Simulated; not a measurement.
# Timings for La2Ti2O7: PBE and r²SCAN

The system is a periodic cell of composition La2Ti2O7. A run at the r²SCAN level (44 atoms, 3×4×2 k mesh) needed 2.8 min, on 4 threads of an Intel Xeon Platinum 8259CL (Cascade Lake). Every run below took under ten minutes.

Starting cell: 44 atoms, space group P2_1, edges of 7.800, 5.546 and 13.011 Å, angles of 90°, 98.6° and 90°, 12.65 Å³ per atom. Relaxation of the atoms, computed with an electronic-structure code. Further output: populations and field gradients. Settings: plane waves to 420 eV with PAW; a 3×4×2 k mesh; no spin polarisation. PBE took 5.8 min on 4 threads of an Intel Xeon Platinum 8259CL (Cascade Lake). Result: gap 2.90 eV.

Cell: 44 atoms, space group P2_1, edges of 7.800, 5.546 and 13.011 Å, angles of 90°, 98.6° and 90°, 12.65 Å³ per atom. Single point with forces, stress, populations, fields on a grid and field gradients, run with an electronic-structure code. Settings: plane waves to 500 eV with PAW; a 3×4×2 k mesh; no spin polarisation. r²SCAN took 2.8 min on 4 threads of an Intel Xeon Platinum 8259CL (Cascade Lake). Result: gap 3.29 eV, pressure 0.5 GPa, largest force 0.303 eV/Å.

The r²SCAN run was launched with `dft run input.yaml --threads 4 --pin off --max-ram 8192MiB --backend cpu --events-out ev --progress --plain --runs-dir out`.

Times are wall-clock times, each measured once on a shared host, where other jobs can slow it. The program was a development build of December 2026, and later builds may differ in speed. Gaps are read on the k mesh, which can miss the band edges. The results hold for the settings shown, and need not be converged.
